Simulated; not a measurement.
# Al9P10H26 at 3 levels of theory: results, times and hardware

Al9P10H26 has 45 atoms, and is taken here as neutral and with spin multiplicity 2. A run at the PBE0-D4/def2-TZVP level (859 basis functions) took 20 s, on one NVIDIA H100 GPU and 2 threads of an AMD EPYC 7R13 (Zen 3). Every run below took under a minute.

Neighbour distances: Al–P 2.35 to 2.50 Å, P–H 1.43 Å, Al–H 1.59 to 1.62 Å. Single points, computed with an electronic-structure code. Settings: def2-TZVP (859 functions); unrestricted; no search from other starts; density fitting. Hardware for each run: one NVIDIA H100 GPU and 2 threads of an AMD EPYC 7R13 (Zen 3).

| Method | Energy (hartree) | Wall time | Notes |
| --- | --- | --- | --- |
| LDA | −5589.40420 | 12 s | started from an earlier run |
| PBE-D4 | −5608.86774 | 12 s | started from an earlier run |
| PBE0-D4 | −5609.39751 | 20 s |  |

No ratio to PBE-D4 is drawn for PBE0-D4, since the runs differ in settings.

The PBE0-D4 run was launched with `dft run in.yaml --threads 2 --pin off --events-out ev --progress --plain --max-ram 32768MiB --backend cuda --devices 0, --max-vram 18GiB`.

Each time is the wall time of a single run on a shared host, where other jobs can slow it. Other jobs may have used the GPU too. The program was a development build of December 2026, and later builds may differ in speed. Results belong to these settings; their convergence is not shown here.
